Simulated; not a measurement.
# GaNH3OCl: results and run times by method

GaNH3OCl (SMILES [Cl][GaH-]1[NH2+][O]1) has 7 atoms, and is taken here as neutral and with spin multiplicity 1. A run at the CCSD(T)/def2-TZVP level (165 basis functions) took 32 s, on 2 threads of an Intel Xeon Platinum 8488C (Sapphire Rapids). Every run below took under a minute.

Neighbour distances include: Ga–Cl 2.16 Å, Ga–O 1.86 Å, Ga–N 2.06 Å, N–O 1.46 Å. Single points, computed with an electronic-structure code. Each one ran with 2 threads of an Intel Xeon Platinum 8488C (Sapphire Rapids).

| Method | Basis | Energy (hartree) | Correlation energy (hartree) | HOMO–LUMO gap (eV) | Dipole (D) | Wall time | Notes |
| --- | --- | --- | --- | --- | --- | --- | --- |
| PBE0 | def2-TZVPD (204 functions) | −2516.38049 | – | 7.40 | 3.24 | 5.7 s | also forces |
| CCSD(T) | def2-TZVP (165 functions) | −2514.80926 | −0.91535 | – | – | 32 s | 16 frozen orbitals |

No cost ratio is given, since the runs differ in settings.

Another geometry was used too. Neighbour distances include: Ga–Cl 2.07 Å, Ga–O 1.82 Å, Ga–N 2.10 Å, N–O 1.48 Å. Single point, computed with an electronic-structure code. Settings: def2-SVP (93 functions); no search from other starts. r²SCAN-D4 took 1.1 s on 2 threads of an Intel Xeon Platinum 8488C (Sapphire Rapids). Result: energy −2516.25429 hartree.

The CCSD(T)/def2-TZVP run was launched with `dft run input.yaml --threads 2 --pin off --max-ram 4350MiB --events-out events.jsonl --progress --plain --runs-dir runs`.

Each time is the wall time of a single run on a shared host, where other jobs can slow it. The times of the program are those of a development build of December 2026. Unless noted, its times include a search for a lower state from other starts. The results hold for the settings shown, and need not be converged.
